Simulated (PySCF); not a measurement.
How long does B3LYP take for C2H6O2Si2?

C2H6O2Si2 (SMILES C#C[SiH](O)O[SiH3]) has 12 atoms, and is taken here as neutral and with spin multiplicity 1. An NMR calculation at the B3LYP/pcSseg-1 level (146 basis functions) needed 22 s in PySCF, on 1 thread of an Arm Neoverse N1. Every run below took under a minute.

Neighbour distances include: Si–O 1.65 to 1.66 Å, Si–C 1.84 Å, C–C 1.22 Å, Si–H 1.48 to 1.49 Å. NMR calculations, computed with PySCF 2.14.0 (with in-house routines). Settings: pcSseg-1 (146 functions); density fitting. Each one ran with 1 thread of an Arm Neoverse N1.

Method   Mean C shielding (ppm)  Mean H shielding (ppm)  HOMO–LUMO gap (eV)  Wall time
BP86     89.7                    27.16                   5.91                31 s
PBE      89.7                    27.07                   5.88                30 s
B3LYP    87.9                    27.46                   7.67                22 s
LC-ωPBE  89.8                    27.41                   13.30               36 s
PBE0     91.0                    27.26                   8.15                24 s

On like hardware and at like settings, PBE0 took about 0.79 times as long as PBE. A ratio under one can come from fewer iterations or a quieter host.

Each time is the wall time of a single run on a host shared with other jobs, which makes it rough. Results belong to these settings; their convergence is not shown here.
